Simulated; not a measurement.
# TaO2F2 at 3 levels of theory: results, times and hardware

TaO2F2 has 5 atoms, and is taken here as neutral and with spin multiplicity 2. A run at the PBE0-D4/def2-TZVPD level (203 basis functions) needed 1.8 s, on 4 threads of an AMD EPYC 9B45 (Zen 5), building on an earlier run. Every run below took under ten seconds.

Neighbour distances: Ta–F 1.97 Å, Ta–O 1.79 Å. Single points, computed with an electronic-structure code. Settings: def2-TZVPD (203 functions); unrestricted; no search from other starts; core potential; started from an earlier run. Each run used 4 threads of an AMD EPYC 9B45 (Zen 5).
- PBE-D4: 1.1 s; energy −407.21528 hartree
- r²SCAN-D4: 1.9 s; energy −407.38996 hartree
- PBE0-D4: 1.8 s; energy −407.13258 hartree

No ratio to PBE-D4 is drawn for r²SCAN-D4 or PBE0-D4, because of a start from an earlier run.

The PBE0-D4 run was launched with `dft run in.yaml --threads 4 --pin off --events-out ev --progress --plain --max-ram 3916MiB`.

Each time is the wall time of a single run on a host shared with other jobs, which makes it rough. The program was a development build of December 2026, and later builds may differ in speed. The results hold for the settings shown, and need not be converged.
